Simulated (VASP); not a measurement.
# Y2InSn2 at 2 levels of theory: results, times and hardware

The system is a crystal of composition Y2InSn2. A run at the r²SCAN level (10 atoms, 3×3×4 k mesh) needed 14 min in VASP, with 1 MPI rank on an AMD EPYC (Zen 5).

Cell: 10 atoms, space group P4/mbm, edges of 7.732, 7.732 and 4.466 Å, angles of 90°, 26.70 Å³ per atom. Single points with forces and stress, computed with VASP 6.6.1. Settings: a 3×3×4 k mesh; no spin polarisation. Each one ran with 1 MPI rank on an AMD EPYC (Zen 5).
- revPBE (plane waves to 500 eV with PAW (In_d, Sn_d, Y_sv); symmetry off): 6.4 min; no gap, pressure 3.0 GPa, largest force 1.801 eV/Å
- r²SCAN (plane waves to 550 eV with PAW (In_d, Sn_d, Y_sv)): 14 min; no gap, pressure 0.9 GPa, largest force 1.703 eV/Å

No ratio is drawn from the two times, since the runs differ in settings. The forces show that the atoms are well away from equilibrium. The time of r²SCAN includes a first step with PBE, which took 3.5 min.

Each step of the r²SCAN run was launched with `mpirun -np 1 vasp_std > vasp.out`.

Each time is the wall time of a single run on a host shared with other jobs, which makes it rough. Results belong to these settings; their convergence is not shown here.
